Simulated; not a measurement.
C4H9BO2 at 2 levels of theory: results, times and hardware

C4H9BO2 (SMILES COC12[BH2-][O+]1CC2) has 16 atoms, and is taken here as neutral and with spin multiplicity 1. A run at the r²SCAN-D4/def2-SVP level (143 basis functions) needed 3.6 s, on 2 threads of an Arm Neoverse V2. Every run below took under ten seconds.

Neighbour distances include: C–O 1.36 to 1.56 Å, B–O 1.59 Å, C–C 1.52 to 1.53 Å, B–C 1.55 Å. Single points, computed with an electronic-structure code. Each one ran with 2 threads of an Arm Neoverse V2.

Method     Basis                     Energy (hartree)  HOMO–LUMO gap (eV)  Wall time  Notes
r²SCAN-D4  def2-SVP (143 functions)  −332.63332        6.82                3.6 s      no search from other starts
HF         STO-3G (44 functions)     −326.91809        –                   0.26 s

No cost ratio is given, since the runs differ in settings.

The r²SCAN-D4/def2-SVP run was launched with:
    dft run input.yaml --threads 2 --pin off --max-ram 5220MiB --events-out events.jsonl --progress --plain --runs-dir runs

Each time is the wall time of a single run on a host shared with other jobs, which makes it rough. The times of the program are those of a development build of December 2026. Unless noted, its times include a search for a lower state from other starts. Results belong to these settings; their convergence is not shown here.
